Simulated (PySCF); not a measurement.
# What CAM-B3LYP and PBE0 cost for C5H10OSi

C5H10OSi (SMILES C=COC(=C)C[SiH3]) has 17 atoms, and is taken here as neutral and with spin multiplicity 1. A TDDFT calculation at the PBE0/def2-SVPD level (227 basis functions) took 40 s in PySCF, on 1 thread of an Arm Neoverse V2. Every run below took under a minute.

Neighbour distances include: Si–C 1.91 Å, C–O 1.36 to 1.37 Å, C–C 1.32 to 1.49 Å, Si–H 1.46 to 1.47 Å. TDDFT calculation with polarisability and fields on a grid, run with PySCF 2.14.0 (with in-house routines). Settings: def2-SVPD (227 functions); density fitting. PBE0 (6 singlets and 2 triplets) took 40 s on 1 thread of an Arm Neoverse V2. Result: lowest singlet excitation 5.83 eV, HOMO–LUMO gap 6.59 eV.

Another geometry was used too. Neighbour distances include: Si–C 1.90 Å, C–O 1.36 Å, C–C 1.33 to 1.49 Å, Si–H 1.49 to 1.50 Å. TDDFT calculation with polarisability, computed with PySCF 2.14.0 (with in-house routines). Settings: def2-SVPD (227 functions); density fitting; continuum solvent, tetrahydrofuran. CAM-B3LYP (6 singlets) took 44 s on 1 thread of an Arm Neoverse V1. Result: lowest singlet excitation 5.99 eV, HOMO–LUMO gap 8.95 eV.

Each time is the wall time of a single run on a host shared with other jobs, which makes it rough. Results belong to these settings; their convergence is not shown here.
